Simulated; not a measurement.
# How long does HSE06 take for La35GeO54?

The system is a supercell of composition La35GeO54 with a charge of +1 per cell. A run at the HSE06 level (90 atoms, 1×1×1 k mesh) took 4.3 min, on 8 threads of an Intel Xeon 6975P-C (Granite Rapids), building on an earlier run. Every run below took under five minutes.

Cell: 90 atoms, edges of 11.822, 11.822 and 12.376 Å, angles of 90°, 90° and 120°, 16.64 Å³ per atom. Single points with forces, run with an electronic-structure code. Settings: no spin polarisation. Each one ran with 8 threads of an Intel Xeon 6975P-C (Granite Rapids).

| Method | Basis | k mesh | Gap (eV) | Largest force (eV/Å) | Wall time | Notes |
| --- | --- | --- | --- | --- | --- | --- |
| PBE | PAW (an earlier set), 420 eV | 2×2×2 shifted | 3.51 | 0.033 | 72 s | started from an earlier run; also populations and analysis of states |
| r²SCAN | PAW (an earlier set), 500 eV | 1×1×1 | 3.88 | 0.545 | 20 s |  |
| HSE06 | PAW (an earlier set), 420 eV | 1×1×1 | 4.97 | 0.639 | 4.3 min | started from an earlier run; also populations and analysis of states |

No ratio to PBE is drawn for r²SCAN or HSE06, since the runs differ in settings.

The HSE06 run was launched with `dft run input.yaml --threads 8 --pin off --max-ram 19783MiB --backend cpu --events-out ev --progress --plain --runs-dir out`.

Times are wall-clock times, each measured once on a shared host, where other jobs can slow it. The times of the program are those of a development build of December 2026. Gaps lie between the cell's highest filled and lowest empty level on the k mesh. The results hold for the settings shown, and need not be converged.
